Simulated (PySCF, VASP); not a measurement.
# BSiCl2F3 at 3 levels of theory: results, times and hardware

The system is BSiCl2F3 in a periodic box. A run at the G₀W₀@PBE0 level (7 atoms, 1×1×1 k mesh) finished in 38 s in PySCF, on 2 threads of an Intel Xeon at 2.7 GHz, building on an earlier run.

Cell: 7 atoms, edges of 12.000, 14.000 and 13.000 Å, angles of 90°. Single points, run with PySCF 2.14.0. Settings: Gaussian basis def2-svp (all-electron); a 1×1×1 k mesh; no spin polarisation; integrals read from an earlier run. Hardware for each run: 2 threads of an Intel Xeon at 2.7 GHz.

| Method | Gap (eV) | Correlation energy (eV/atom) | Wall time | Notes |
| --- | --- | --- | --- | --- |
| RPA@PBE | – | −5.705 | 51 s | 19 frozen bands; time includes a second solve with a finite-size correction |
| G₀W₀@PBE0 | 10.34 | – | 38 s | 19 frozen bands |

No ratio is drawn from the two times, because of a start from an earlier run. The 10.34 eV of G₀W₀@PBE0 is a quasiparticle gap; its starting point has 6.34 eV.

Starting cell: 7 atoms, edges of 12.000, 14.000 and 13.000 Å, angles of 90°. Its atoms' positions may differ from those above. Relaxation of the atoms, computed with VASP 6.6.1. Settings: plane waves to 520 eV with PAW (B, Cl, F, Si); a 1×1×1 k mesh; no spin polarisation. RPBE-D3(BJ) with 1 MPI rank on an Intel Xeon 6975P-C (Granite Rapids). Result: gap 4.09 eV.

The G₀W₀@PBE0 run was launched with `OMP_NUM_THREADS=2 python -u run.py > log`.

Times are wall-clock times, each measured once on a shared host, where other jobs can slow it. Gaps lie between the cell's highest filled and lowest empty level on the k mesh. The results hold for the settings shown, and need not be converged.
